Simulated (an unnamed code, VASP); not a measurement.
# The cost of calculations on Ta2O5

The system is a periodic cell of composition Ta2O5. A relaxation of the atoms at the r²SCAN level (21 atoms, 4×4×4 k mesh) needed 6.6 min in the unnamed code, on 4 threads of an Intel Xeon at 2.5 GHz (Skylake/Cascade Lake).

Starting cell: 21 atoms, space group Cm, edges of 7.233, 7.233 and 7.162 Å, angles of 117.5°, 117.5° and 57.9°, 12.83 Å³ per atom. Relaxations of the atoms, run with the unnamed code. Settings: a 4×4×4 k mesh; no spin polarisation. Each one ran with 4 threads of an Intel Xeon at 2.5 GHz (Skylake/Cascade Lake).
- PBEsol (plane waves to 420 eV with PAW): 2.7 min; gap 3.16 eV
- r²SCAN (plane waves to 500 eV with PAW): 6.6 min; gap 3.65 eV

No ratio is drawn from the two times, since the runs differ in settings.

The starting cell is the same as at the start above. Relaxation of cell and atoms, computed with VASP 6.6.1. Settings: plane waves to 600 eV with PAW (O, Ta_pv); a 4×4×4 k mesh; no spin polarisation; r²SCAN. Result: relaxed volume 12.83 Å³/atom, gap 3.60 eV.

r²SCAN includes a first step with PBE.

The r²SCAN (unnamed code) run was launched with `dft run input.yaml --threads 4 --pin off --max-ram 10240MiB --backend cpu --events-out ev --progress --plain --runs-dir out`.

Each time is the wall time of a single run on a host shared with other jobs, which makes it rough. The times of the unnamed code are those of a development build of December 2026. Gaps are read on the k mesh, which can miss the band edges. Results belong to these settings; their convergence is not shown here.
